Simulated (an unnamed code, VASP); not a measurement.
# How long does r²SCAN take for CaNH?

The system is a crystal of composition CaNH. A relaxation of cell and atoms at the r²SCAN+rVV10 level (6 atoms, 12×12×4 k mesh) needed 19 min in VASP, with 1 MPI rank on an Intel Xeon (Emerald Rapids).

Starting cell: 6 atoms, space group P6_3/mmc, edges of 3.237, 3.237 and 6.406 Å, angles of 90°, 90° and 120°, 9.69 Å³ per atom. Relaxation of cell and atoms, computed with VASP 6.6.1. Settings: plane waves to 660 eV with PAW (Ca_sv, H, N); a 12×12×4 k mesh; no spin polarisation. r²SCAN+rVV10 took 19 min with 1 MPI rank on an Intel Xeon (Emerald Rapids). Result: relaxed volume 9.92 Å³/atom, no gap.

The time of r²SCAN+rVV10 includes a first relaxation with PBE, which took 2.9 min.

Starting cell: 12 atoms, space group P1, edges of 6.496, 3.258 and 6.363 Å, angles of 89.9°, 89.1° and 120.2°, 9.70 Å³ per atom. Relaxation of cell and atoms, run with the unnamed code. Settings: plane waves to 420 eV with PAW; a 6×6×4 k mesh; no spin polarisation; PBEsol. Result: relaxed volume 11.68 Å³/atom, gap 2.04 eV.

Each step of the r²SCAN+rVV10 run was launched with `mpirun -np 1 vasp_std > vasp.out`.

Times are wall-clock times, each measured once on a host shared with other jobs, which makes it rough. The unnamed code was a development build of December 2026. Gaps are read on the k mesh, which can miss the band edges. The results hold for the settings shown, and need not be converged.
